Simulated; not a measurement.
# What PBE and CCSD(T) cost for C4GeN4

C4GeN4 has 9 atoms, and is taken here with a charge of +1 and with spin multiplicity 2. A run at the CCSD(T)/def2-TZVPP level (296 basis functions) needed 2.6 min, on one NVIDIA H100 GPU and 2 threads of an AMD EPYC 7R13 (Zen 3). Every run below took under five minutes.

Neighbour distances: Ge–C 1.90 Å, C–N 1.15 Å. Single points, computed with an electronic-structure code. Settings: unrestricted. Each one ran with one NVIDIA H100 GPU and 2 threads of an AMD EPYC 7R13 (Zen 3).

| Method | Basis | Energy (hartree) | Correlation energy (hartree) | Wall time | Notes |
| --- | --- | --- | --- | --- | --- |
| PBE-D4 | def2-TZVPP (296 functions) | −2447.31185 | – | 43 s |  |
| r²SCAN-D4 | def2-TZVPP (296 functions) | −2447.82095 | – | 30 s |  |
| B3LYP-D4 | def2-TZVPP (296 functions) | −2448.07938 | – | 51 s |  |
| PBE0-D4 | def2-TZVPP (296 functions) | −2447.31710 | – | 59 s |  |
| ωB97M-V | def2-TZVPP (296 functions) | −2447.79848 | – | 21 s |  |
| B2PLYP | def2-TZVPP (296 functions) | −2447.37153 | – | 21 s | 17 frozen orbitals |
| MP2 | def2-QZVPP (545 functions) | −2446.17156 | −1.83521 | 3.5 min | 17 frozen orbitals |
| CCSD(T) | def2-TZVPP (296 functions) | −2445.86691 | −1.58566 | 2.6 min | 17 frozen orbitals |

No ratio to PBE-D4/def2-TZVPP is drawn for the higher levels, because of different settings or searches for a lower state.

The CCSD(T)/def2-TZVPP run was launched with `dft run in.yaml --threads 2 --pin off --events-out ev --progress --plain --max-ram 22528MiB --backend cuda --devices 0, --max-vram 18GiB`.

Each time is the wall time of a single run on a host shared with other jobs, which makes it rough. Other jobs may have used the GPU too. The times of the program are those of a development build of December 2026. Unless noted, its times include a search for a lower state from other starts. Results belong to these settings; their convergence is not shown here.
